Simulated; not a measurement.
Timings for KSr5Ag: PBE and r²SCAN

The system is a crystal of composition KSr5Ag. A run at the r²SCAN level (7 atoms, 8×8×4 k mesh) needed 7.0 min, on 1 thread of an Arm Neoverse V1.

Cell: 7 atoms, space group P4/mmm, edges of 5.752, 5.752 and 10.623 Å, angles of 90°, 50.21 Å³ per atom. Single points with forces, stress, bands on a path, DOS, Bader charges and populations, computed with an electronic-structure code. Settings: an 8×8×4 k mesh; no spin polarisation. Each run used 1 thread of an Arm Neoverse V1.

Method  Basis        Gap (eV)  Pressure (GPa)  Largest force (eV/Å)  Wall time  Notes
PBE     PAW, 420 eV  none      0.0             0.002                 3.6 min
r²SCAN  PAW, 500 eV  none      0.0             0.079                 7.0 min    also fields on a grid

No ratio is drawn from the two times, since the runs differ in settings.

The r²SCAN run was launched with:
    dft run input.yaml --threads 1 --pin off --max-ram 2560MiB --backend cpu --events-out ev --progress --plain --runs-dir out

Each time is the wall time of a single run on a shared host, where other jobs can slow it. The program was a development build of December 2026, and later builds may differ in speed. The results hold for the settings shown, and need not be converged.
